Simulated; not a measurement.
# C4H9NSSi: results and run times by method

C4H9NSSi (SMILES C1=N[SiH2]CSCC1) has 16 atoms, and is taken here as neutral and with spin multiplicity 1. A run at the CCSD(T)/def2-SVP level (151 basis functions) needed 31 s, on 4 threads of an Arm Neoverse V2.

Neighbour distances include: C–S 1.83 to 1.84 Å, Si–N 1.75 Å, Si–C 1.90 Å, C–N 1.26 Å. Single points, run with an electronic-structure code. Each run used 4 threads of an Arm Neoverse V2.
- MP2 (def2-TZVPP, 365 functions; 15 frozen orbitals): 11 s; energy −898.88844 hartree, correlation energy −1.16234 hartree
- CCSD(T) (def2-SVP, 151 functions; 15 frozen orbitals): 31 s; energy −898.29125 hartree, correlation energy −1.04632 hartree

No ratio is drawn from the two times, since the runs differ in settings.

Another geometry was used too. Neighbour distances include: C–S 1.82 Å, Si–N 1.72 Å, Si–C 1.91 Å, C–N 1.25 Å. Single point, computed with an electronic-structure code. Settings: def2-SVP (151 functions); no search from other starts. r²SCAN-D4 took 2.3 s on 4 threads of an Arm Neoverse V2. Result: energy −899.72122 hartree.

The CCSD(T)/def2-SVP run was launched with `dft run input.yaml --threads 4 --pin off --max-ram 7830MiB --events-out events.jsonl --progress --plain --runs-dir runs`.

Each time is the wall time of a single run on a host shared with other jobs, which makes it rough. The program was a development build of December 2026, and later builds may differ in speed. Unless noted, its times include a search for a lower state from other starts. Results belong to these settings; their convergence is not shown here.
